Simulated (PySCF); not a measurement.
# PrH8O4: results and run times by method

PrH8O4 has 13 atoms, and is taken here with a charge of +3 and with spin multiplicity 1. A run at the CAM-B3LYP level (129 basis functions) took 12 s in PySCF, on 2 threads of an Arm Neoverse V1, building on an earlier run. Every run below took under a minute.

Neighbour distances: Pr–O 2.40 Å, O–H 0.99 Å. Single points with forces, run with PySCF 2.14.0. Settings: Pr lcecp-1-SVP with ECP48, O def2-SVP, H def2-SVP (129 functions); density fitting; 2 f electrons in the core, outside the multiplicity; started from an earlier run. Each one ran with 2 threads of an Arm Neoverse V1.
- M06-L: 16 s; energy −337.36937 hartree, HOMO–LUMO gap 6.78 eV
- r²SCAN: 15 s; energy −337.26155 hartree, HOMO–LUMO gap 6.61 eV
- CAM-B3LYP: 12 s; energy −337.26795 hartree, HOMO–LUMO gap 11.31 eV
- TPSSh: 14 s; energy −337.39334 hartree, HOMO–LUMO gap 7.29 eV

No ratio to M06-L is drawn for CAM-B3LYP or TPSSh, because of a start from an earlier run.

The CAM-B3LYP run was launched with `OMP_NUM_THREADS=2 python run.py`.

Times are wall-clock times, each measured once on a host shared with other jobs, which makes it rough. Results belong to these settings; their convergence is not shown here.
